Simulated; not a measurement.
# What PBEsol and HSE06 cost for BeSi17N24

The system is a supercell of composition BeSi17N24 with a charge of +1 per cell. A run at the HSE06 level (42 atoms, 1×1×1 shifted k mesh) took 8.5 s, on one NVIDIA GB200 GPU and 8 threads of an Arm Neoverse V2.

Cell: 42 atoms, edges of 7.625, 7.625 and 8.731 Å, angles of 90°, 90° and 120°, 10.47 Å³ per atom. Single point with forces, populations and analysis of states, computed with an electronic-structure code. Settings: plane waves to 420 eV with PAW; a 1×1×1 shifted k mesh; spin-polarised; symmetry off. HSE06 took 8.5 s on one NVIDIA GB200 GPU and 8 threads of an Arm Neoverse V2. Result: gap 0.85 eV, largest force 1.878 eV/Å, net moment 1.00 μB.

At one k point in this cell, the results of HSE06 may be off. The forces show that the atoms are well away from equilibrium.

Starting cell: 42 atoms, edges of 7.625, 7.625 and 8.731 Å, angles of 90°, 90° and 120°, 10.47 Å³ per atom. Its atoms' positions may differ from those above. Relaxation of the atoms, run with an electronic-structure code. Further output: populations. Settings: plane waves to 420 eV with PAW; a 1×1×1 shifted k mesh; spin-polarised; symmetry off. PBEsol took 4.0 s on one NVIDIA GB200 GPU and 8 threads of an Arm Neoverse V2. Result: gap 0.17 eV, net moment 1.00 μB.

The HSE06 run was launched with `dft run in.yaml --threads 8 --pin off --max-ram 118750MiB --runs-dir r --events-out ev --progress --plain --backend cuda --devices 0, --max-vram 170GiB`.

Times are wall-clock times, each measured once on a host shared with other jobs, which makes it rough. Other jobs may have used the GPU too. The program was a development build of December 2026, and later builds may differ in speed. With spin, its times can include a search for a lower state. Gaps lie between the cell's highest filled and lowest empty level on the k mesh. The 1×1×1 mesh is coarse, and a denser one would cost more. Some runs may not have reached the lowest state. Results belong to these settings; their convergence is not shown here.
